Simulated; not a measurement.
# CH4Ga2: results and run times by method

CH4Ga2 (SMILES [Ga][CH2][GaH2]) has 7 atoms, and is taken here as neutral and with spin multiplicity 3, which need not be its ground state. A run at the PBE0/def2-TZVPD level (181 basis functions) needed 25 s, on 2 threads of an Intel Xeon 6975P-C (Granite Rapids). Every run below took under a minute.

Neighbour distances: Ga–C 1.95 to 2.06 Å, Ga–H 1.59 Å, C–H 1.12 Å. Single point, computed with an electronic-structure code. Settings: def2-TZVPD (181 functions); unrestricted. PBE0 took 25 s on 2 threads of an Intel Xeon 6975P-C (Granite Rapids). Result: energy −3889.56239 hartree.

Another geometry was used too. Neighbour distances: Ga–C 2.01 to 2.17 Å, Ga–H 1.60 Å, C–H 1.11 Å. Single point, computed with an electronic-structure code. Settings: def2-SVP (98 functions); unrestricted; no search from other starts. r²SCAN-D4 took 4.5 s on 2 threads of an Intel Xeon 6975P-C (Granite Rapids). Result: energy −3889.52707 hartree.

The PBE0/def2-TZVPD run was launched with `dft run input.yaml --threads 2 --pin off --max-ram 4350MiB --events-out events.jsonl --progress --plain --runs-dir runs`.

Each time is the wall time of a single run on a shared host, where other jobs can slow it. The times of the program are those of a development build of December 2026. Unless noted, its times include a search for a lower state from other starts. The results hold for the settings shown, and need not be converged.
